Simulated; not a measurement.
# What PBE and PBE0 cost for C53H42N2O4

C53H42N2O4 (SMILES COc1ccc(N(c2ccc(OC)cc2)c2ccc3c(c2)C2(c4ccccc4-c4ccccc42)c2cc(N(c4ccc(OC)cc4)c4ccc(OC)cc4)ccc2-3)cc1) has 101 atoms, and is taken here as neutral and with spin multiplicity 3, which need not be its ground state. A run at the PBE0-D4/def2-SVP level (1036 basis functions) finished in 19 s, on one NVIDIA H100 GPU and 10 threads of an AMD EPYC 7R13 (Zen 3). Every run below took under a minute.

Neighbour distances: C–O 1.36 to 1.41 Å, C–N 1.41 to 1.42 Å, C–C 1.39 to 1.53 Å, C–H 1.10 to 1.11 Å. Single points, run with an electronic-structure code. Settings: def2-SVP (1036 functions); unrestricted; no search from other starts; density fitting. Each one ran with one NVIDIA H100 GPU and 10 threads of an AMD EPYC 7R13 (Zen 3).

| Method | Energy (hartree) | Wall time | Notes |
| --- | --- | --- | --- |
| PBE-D4 | −2450.63609 | 10 s | started from an earlier run |
| PBE0-D4 | −2450.79285 | 19 s |  |

No cost ratio is given, since the runs differ in settings.

The PBE0-D4 run was launched with `dft run in.yaml --threads 10 --pin off --events-out ev --progress --plain --max-ram 110592MiB --backend cuda --devices 0, --max-vram 75GiB`.

Times are wall-clock times, each measured once on a host shared with other jobs, which makes it rough. The times of the program are those of a development build of December 2026. Results belong to these settings; their convergence is not shown here.
